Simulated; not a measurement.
# C5H4BFO: results and run times by method

C5H4BFO (SMILES O=CC1=C(F)BC=C1) has 12 atoms, and is taken here as neutral and with spin multiplicity 1. A run at the r²SCAN-D4/def2-SVP level (132 basis functions) took 1.6 s, on 2 threads of an Intel Xeon 6975P-C (Granite Rapids).

Neighbour distances include: C–F 1.33 Å, C–O 1.20 Å, C–C 1.34 to 1.49 Å, B–C 1.55 to 1.60 Å. Single points, run with an electronic-structure code. Each run used 2 threads of an Intel Xeon 6975P-C (Granite Rapids).
- r²SCAN-D4 (def2-SVP, 132 functions; no search from other starts): 1.6 s; energy −392.26305 hartree, HOMO–LUMO gap 1.46 eV
- HF (STO-3G, 44 functions): 0.28 s; energy −385.50389 hartree

No ratio is drawn from the two times, since the runs differ in settings.

The r²SCAN-D4/def2-SVP run was launched with `dft run input.yaml --threads 2 --pin off --max-ram 5220MiB --events-out events.jsonl --progress --plain --runs-dir runs`.

Each time is the wall time of a single run on a shared host, where other jobs can slow it. The program was a development build of December 2026, and later builds may differ in speed. Unless noted, its times include a search for a lower state from other starts. Results belong to these settings; their convergence is not shown here.
